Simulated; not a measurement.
# TaH2OCl2F3 at 2 levels of theory: results, times and hardware

TaH2OCl2F3 has 9 atoms, and is taken here as neutral and with spin multiplicity 1. A geometry optimisation at the PBE0/def2-SVP level (134 basis functions) needed 43 s, on 4 threads of an Arm Neoverse V1. Every run below took under five minutes.

Neighbour distances at the start include: Ta–Cl 2.29 Å, Ta–F 1.85 to 1.89 Å, Ta–O 1.97 Å, Cl–H 1.33 Å. No bond of normal length joins TaHOClF3 and HCl, which come within 2.21 Å. Geometry optimisation, run with an electronic-structure code. Settings: def2-SVP (134 functions); core potential. PBE0 took 43 s on 4 threads of an Arm Neoverse V1. Result: energy −1352.44114 hartree, dipole 2.30 D.

Neighbour distances at the start include: Ta–Cl 2.29 Å, Ta–F 1.86 to 1.88 Å, Ta–O 1.96 Å, Cl–H 1.32 Å. No bond of normal length joins TaHOClF3 and HCl, which come within 2.22 Å. Geometry optimisation, run with an electronic-structure code. Settings: def2-SVP (134 functions); core potential. HF took 65 s on 2 threads of an Intel Xeon 6975P-C (Granite Rapids). Result: energy −1349.45488 hartree, dipole 3.80 D.

The PBE0 run was launched with `dft run input.yaml --threads 4 --pin off --max-ram 5120MiB --backend cpu --events-out ev --progress --plain --runs-dir out`.

Times are wall-clock times, each measured once on a shared host, where other jobs can slow it. The times of the program are those of a development build of December 2026. Unless noted, its times include a search for a lower state from other starts. The results hold for the settings shown, and need not be converged.
